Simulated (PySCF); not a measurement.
# C7H9ClO: results and run times by method

C7H9ClO (SMILES C=CC1CC1(C)C(=O)Cl) has 18 atoms, and is taken here as neutral and with spin multiplicity 1. An NMR calculation at the PBE0/pcSseg-1 level (205 basis functions) took 55 s in PySCF, on 1 thread of an Arm Neoverse N1. Every run below took under a minute.

Neighbour distances: C–Cl 1.79 Å, C–O 1.19 Å, C–C 1.34 to 1.55 Å, C–H 1.09 to 1.10 Å. NMR calculations, run with PySCF 2.14.0 (with in-house routines). Settings: pcSseg-1 (205 functions); density fitting. Each one ran with 1 thread of an Arm Neoverse N1.
- PBE0 (continuum solvent, water): 55 s; mean C shielding 99.7 ppm, mean H shielding 28.24 ppm, HOMO–LUMO gap 6.07 eV
- mPW1PW91: 52 s; mean C shielding 100.0 ppm, mean H shielding 28.49 ppm, HOMO–LUMO gap 6.27 eV

No ratio is drawn from the two times, since the runs differ in settings.

Each time is the wall time of a single run on a host shared with other jobs, which makes it rough. The results hold for the settings shown, and need not be converged.
